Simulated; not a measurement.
The cost of calculations on Ge2SiH3Cl

Ge2SiH3Cl has 7 atoms, and is taken here as neutral and with spin multiplicity 1. A run at the r²SCAN-D4/def2-SVP level (115 basis functions) needed 2.1 s, on 2 threads of an Intel Xeon 6975P-C (Granite Rapids). Every run below took under ten seconds.

Neighbour distances include: Ge–Ge 2.50 Å, Ge–Cl 2.42 Å, Ge–Si 2.38 Å, Si–Cl 2.30 Å. No bond of normal length joins Ge2SiH2Cl and H, which come within 1.98 Å. Single points, computed with an electronic-structure code. Each run used 2 threads of an Intel Xeon 6975P-C (Granite Rapids).

Method     Basis                     Energy (hartree)  HOMO–LUMO gap (eV)  Wall time  Notes
r²SCAN-D4  def2-SVP (115 functions)  −4904.68050       2.32                2.1 s      no search from other starts
HF         STO-3G (57 functions)     −4845.36611       –                   0.30 s

No ratio is drawn from the two times, since the runs differ in settings.

The r²SCAN-D4/def2-SVP run was launched with:
    dft run input.yaml --threads 2 --pin off --max-ram 4350MiB --events-out events.jsonl --progress --plain --runs-dir runs

Times are wall-clock times, each measured once on a shared host, where other jobs can slow it. The times of the program are those of a development build of December 2026. Unless noted, its times include a search for a lower state from other starts. The results hold for the settings shown, and need not be converged.
